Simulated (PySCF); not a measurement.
# What M06-2X and PBE0 cost for C2H4OSe

C2H4OSe (SMILES O=CC[SeH]) has 8 atoms, and is taken here as neutral and with spin multiplicity 1. A TDDFT calculation at the PBE0/def2-SVPD level (136 basis functions) finished in 7.2 s in PySCF, on 1 thread of an Arm Neoverse V2. Every run below took under a minute.

Neighbour distances include: C–Se 1.97 Å, C–O 1.20 Å, C–C 1.49 Å, Se–H 1.44 Å. TDDFT calculation with polarisability, run with PySCF 2.14.0 (with in-house routines). Settings: def2-SVPD (136 functions); density fitting. PBE0 (6 singlets and 2 triplets) took 7.2 s on 1 thread of an Arm Neoverse V2. Result: lowest singlet excitation 4.29 eV, HOMO–LUMO gap 5.42 eV.

Another geometry was used too. Neighbour distances include: C–Se 1.98 Å, C–O 1.20 Å, C–C 1.49 Å, Se–H 1.45 Å. Single point, computed with PySCF 2.14.0. Settings: ANO-RCC-VDZP (89 functions); sfX2C. M06-2X took 46 s on 1 thread of an Arm Neoverse V2. Result: energy −2583.89154 hartree, HOMO–LUMO gap 7.93 eV, dipole 2.16 D.

The M06-2X/ANO-RCC-VDZP run was launched with `OMP_NUM_THREADS=1 python input.py`.

Times are wall-clock times, each measured once on a host shared with other jobs, which makes it rough. Results belong to these settings; their convergence is not shown here.
